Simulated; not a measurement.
# The cost of calculations on CH2BF3

CH2BF3 (SMILES FCB(F)F) has 7 atoms, and is taken here as neutral and with spin multiplicity 1. A run at the MP2/def2-TZVPP level (183 basis functions) finished in 8.1 s, on 1 thread of an Intel Xeon at 2.5 GHz (Skylake/Cascade Lake). Every run below took under a minute.

Neighbour distances: C–F 1.38 Å, B–F 1.32 Å, B–C 1.57 Å, C–H 1.11 Å. Single points, run with an electronic-structure code. Hardware for each run: 1 thread of an Intel Xeon at 2.5 GHz (Skylake/Cascade Lake).
- PBE0 (def2-TZVPD, 212 functions; also forces): 15 s; energy −363.59742 hartree, HOMO–LUMO gap 9.60 eV, dipole 1.68 D
- MP2 (def2-TZVPP, 183 functions; 5 frozen orbitals): 8.1 s; energy −363.31978 hartree, correlation energy −1.00319 hartree
- CCSD(T) (def2-SVP, 80 functions; 5 frozen orbitals): 12 s; energy −362.66998 hartree, correlation energy −0.80360 hartree

No ratio to PBE0/def2-TZVPD is drawn for MP2/def2-TZVPP or CCSD(T)/def2-SVP, since the runs differ in settings.

Another geometry was used too. Neighbour distances: C–F 1.38 Å, B–F 1.31 Å, B–C 1.61 Å, C–H 1.09 Å. Single point, run with an electronic-structure code. Settings: def2-SVP (80 functions); no search from other starts. r²SCAN-D4 took 2.3 s on 1 thread of an Intel Xeon at 2.5 GHz (Skylake/Cascade Lake). Result: energy −363.34612 hartree, HOMO–LUMO gap 6.65 eV.

The MP2/def2-TZVPP run was launched with `dft run input.yaml --threads 1 --pin off --max-ram 2610MiB --events-out events.jsonl --progress --plain --runs-dir runs`.

Times are wall-clock times, each measured once on a shared host, where other jobs can slow it. The program was a development build of December 2026, and later builds may differ in speed. Unless noted, its times include a search for a lower state from other starts. Results belong to these settings; their convergence is not shown here.
